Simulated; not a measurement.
# Cu14B at 3 levels of theory: results, times and hardware

The system is a supercell of composition Cu14B. A run at the r²SCAN level (15 atoms, 4×4×4 k mesh) finished in 17 s, on 8 threads of an Intel Xeon 6975P-C (Granite Rapids). Every run below took under a minute.

Cell: 15 atoms, edges of 6.288 Å, angles of 109.5°, 12.76 Å³ per atom. Single points with forces, computed with an electronic-structure code. Settings: a 4×4×4 k mesh; no spin polarisation. Each one ran with 8 threads of an Intel Xeon 6975P-C (Granite Rapids).

| Method | Basis | Gap (eV) | Largest force (eV/Å) | Wall time |
| --- | --- | --- | --- | --- |
| LDA | PAW (an earlier set), 420 eV | none | 0.166 | 11 s |
| PBEsol | PAW (an earlier set), 420 eV | none | 0.089 | 11 s |
| r²SCAN | PAW (an earlier set), 500 eV | none | 0.087 | 17 s |

No ratio to LDA is drawn for r²SCAN, since the runs differ in settings.

The r²SCAN run was launched with `dft run input.yaml --threads 8 --pin off --max-ram 18841MiB --backend cpu --events-out ev --progress --plain --runs-dir out`.

Times are wall-clock times, each measured once on a host shared with other jobs, which makes it rough. The program was a development build of December 2026, and later builds may differ in speed. Results belong to these settings; their convergence is not shown here.
